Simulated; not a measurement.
Mg3La at 2 levels of theory: results, times and hardware

The system is a periodic cell of composition Mg3La. A relaxation of cell and atoms at the r²SCAN level (4 atoms, 12×12×12 k mesh) needed 2.2 min, on 1 thread of an Arm Neoverse V2. Every run below took under five minutes.

Starting cell: 4 atoms, edges of 5.289 Å, angles of 120.1°, 120.1° and 89.8°, 26.11 Å³ per atom. Relaxations of cell and atoms, run with an electronic-structure code. Settings: a 12×12×12 k mesh; no spin polarisation.

Method  Basis        Relaxed volume (Å³/atom)  Gap (eV)  Wall time  Hardware
PBE     PAW, 420 eV  26.45                     none      55 s       1 thread, Intel Xeon Platinum 8375C (Ice Lake)
r²SCAN  PAW, 500 eV  26.38                     none      2.2 min    1 thread, Arm Neoverse V2

No ratio is drawn from the two times, since the runs differ in hardware and settings.

The r²SCAN run was launched with:
    dft run input.yaml --threads 1 --pin off --max-ram 2560MiB --backend cpu --events-out ev --progress --plain --runs-dir out

Each time is the wall time of a single run on a shared host, where other jobs can slow it. The program was a development build of December 2026, and later builds may differ in speed. The results hold for the settings shown, and need not be converged.
